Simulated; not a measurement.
# AgPH2S: results and run times by method

AgPH2S (SMILES [S-][PH2+][Ag]) has 5 atoms, and is taken here as neutral and with spin multiplicity 1. A run at the CCSD(T)/def2-TZVP level (126 basis functions) needed 44 s, on 1 thread of an Arm Neoverse V1. Every run below took under a minute.

Neighbour distances: Ag–P 2.39 Å, P–S 1.94 Å, P–H 1.41 Å. Single points, computed with an electronic-structure code. Hardware for each run: 1 thread of an Arm Neoverse V1.

| Method | Basis | Energy (hartree) | Wall time | Notes |
| --- | --- | --- | --- | --- |
| r²SCAN-D4 | def2-SVP (77 functions) | −887.47384 | 2.8 s | no search from other starts; core potential |
| HF | STO-3G (47 functions) | −5877.68203 | 1.1 s |  |

No ratio is drawn from the two times, since the runs differ in settings.

Another geometry was used too. Neighbour distances: Ag–P 2.37 Å, P–S 1.96 Å, P–H 1.43 Å. Single point, computed with an electronic-structure code. Settings: def2-TZVP (126 functions); core potential. CCSD(T) (10 frozen orbitals) took 44 s on 1 thread of an Arm Neoverse V1. Result: energy −886.41510 hartree, correlation energy −0.83529 hartree.

The CCSD(T)/def2-TZVP run was launched with `dft run input.yaml --threads 1 --pin off --max-ram 2610MiB --events-out events.jsonl --progress --plain --runs-dir runs`.

Each time is the wall time of a single run on a host shared with other jobs, which makes it rough. The times of the program are those of a development build of December 2026. Unless noted, its times include a search for a lower state from other starts. The results hold for the settings shown, and need not be converged.
